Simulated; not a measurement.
# What r²SCAN and CCSD(T) cost for C6H6NPSi

C6H6NPSi (SMILES N#Cc1ccc([SiH3])pc1) has 15 atoms, and is taken here as neutral and with spin multiplicity 1. A run at the CCSD(T)/def2-SVP level (164 basis functions) took 2.0 min, on 2 threads of an Intel Xeon Platinum 8259CL (Cascade Lake). Every run below took under five minutes.

Neighbour distances include: C–P 1.73 to 1.75 Å, Si–C 1.89 Å, C–N 1.16 Å, C–C 1.39 to 1.44 Å. Single points, computed with an electronic-structure code. Hardware for each run: 2 threads of an Intel Xeon Platinum 8259CL (Cascade Lake).
- MP2 (def2-TZVPP, 385 functions; 17 frozen orbitals): 61 s; energy −916.30338 hartree, correlation energy −1.38715 hartree
- CCSD(T) (def2-SVP, 164 functions; 17 frozen orbitals): 2.0 min; energy −915.62609 hartree, correlation energy −1.24687 hartree

No cost ratio is given, since the runs differ in settings.

Another geometry was used too. Neighbour distances include: C–P 1.73 to 1.75 Å, Si–C 1.90 Å, C–N 1.15 Å, C–C 1.38 to 1.42 Å. Single point, computed with an electronic-structure code. Settings: def2-SVP (164 functions); no search from other starts. r²SCAN-D4 took 6.3 s on 2 threads of an Intel Xeon Platinum 8259CL (Cascade Lake). Result: energy −917.18453 hartree, HOMO–LUMO gap 3.95 eV.

The CCSD(T)/def2-SVP run was launched with `dft run input.yaml --threads 2 --pin off --max-ram 5220MiB --events-out events.jsonl --progress --plain --runs-dir runs`.

Times are wall-clock times, each measured once on a host shared with other jobs, which makes it rough. The program was a development build of December 2026, and later builds may differ in speed. Unless noted, its times include a search for a lower state from other starts. The results hold for the settings shown, and need not be converged.
